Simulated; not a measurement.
# AlSi2H4Cl: results and run times by method

AlSi2H4Cl has 8 atoms, and is taken here as neutral and with spin multiplicity 1. A run at the r²SCAN-D4/def2-SVP level (92 basis functions) finished in 6.3 s, on 1 thread of an AMD EPYC (Zen 3).

Neighbour distances include: Si–Cl 2.21 Å, Al–Cl 2.22 Å, Si–Si 2.32 Å, Al–Si 2.90 Å. Single points, computed with an electronic-structure code. Hardware for each run: 1 thread of an AMD EPYC (Zen 3).
- r²SCAN-D4 (def2-SVP, 92 functions; no search from other starts): 6.3 s; energy −1283.41247 hartree, HOMO–LUMO gap 1.11 eV
- HF (STO-3G, 40 functions): 1.1 s; energy −1267.03386 hartree

No ratio is drawn from the two times, since the runs differ in settings.

The r²SCAN-D4/def2-SVP run was launched with `dft run input.yaml --threads 1 --pin off --max-ram 2610MiB --events-out events.jsonl --progress --plain --runs-dir runs`.

Each time is the wall time of a single run on a shared host, where other jobs can slow it. The program was a development build of December 2026, and later builds may differ in speed. Unless noted, its times include a search for a lower state from other starts. Results belong to these settings; their convergence is not shown here.
